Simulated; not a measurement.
# The cost of calculations on Ga4H2O7

Ga4H2O7 has 13 atoms, and is taken here as neutral and with spin multiplicity 3, which need not be its ground state. A run at the PBE0-D4/def2-SVP level (236 basis functions) finished in 49 s, on 4 threads of an Arm Neoverse V2. Every run below took under a minute.

Neighbour distances include: Ga–Ga 2.60 to 2.92 Å, Ga–O 1.78 to 2.11 Å, O–O 1.54 Å, Ga–H 1.55 Å. Single points, run with an electronic-structure code. Settings: def2-SVP (236 functions); unrestricted; no search from other starts. Hardware for each run: 4 threads of an Arm Neoverse V2.

| Method | Energy (hartree) | Wall time | Notes |
| --- | --- | --- | --- |
| PBE-D4 | −8224.22790 | 18 s | started from an earlier run |
| r²SCAN-D4 | −8225.63104 | 40 s | started from an earlier run |
| PBE0-D4 | −8224.33031 | 49 s |  |

No ratio to PBE-D4 is drawn for r²SCAN-D4 or PBE0-D4, because of different settings or a start from an earlier run.

The PBE0-D4 run was launched with `dft run in.yaml --threads 4 --pin off --events-out ev --progress --plain --max-ram 6963MiB`.

Each time is the wall time of a single run on a host shared with other jobs, which makes it rough. The program was a development build of December 2026, and later builds may differ in speed. The results hold for the settings shown, and need not be converged.
